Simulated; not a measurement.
# What PBE and r²SCAN cost for BiS7

The system is a crystal of composition BiS7. A run at the r²SCAN level (8 atoms, 6×6×6 k mesh) finished in 28 s, on 1 thread of an Intel Xeon at 2.7 GHz. Every run below took under a minute.

Cell: 8 atoms, space group R-3, edges of 6.283 Å, angles of 68.2°, 25.73 Å³ per atom. Single points with forces and stress, run with an electronic-structure code. Settings: a 6×6×6 k mesh; no spin polarisation. Each run used 1 thread of an Intel Xeon at 2.7 GHz.
- PBE (plane waves to 420 eV with PAW): 15 s; no gap, pressure 0.1 GPa, largest force 0.009 eV/Å
- r²SCAN (plane waves to 500 eV with PAW): 28 s; no gap, pressure −1.2 GPa, largest force 0.294 eV/Å

No ratio is drawn from the two times, since the runs differ in settings.

The r²SCAN run was launched with `dft run input.yaml --threads 1 --pin off --max-ram 2560MiB --backend cpu --events-out ev --progress --plain --runs-dir out`.

Times are wall-clock times, each measured once on a host shared with other jobs, which makes it rough. The program was a development build of December 2026, and later builds may differ in speed. The results hold for the settings shown, and need not be converged.
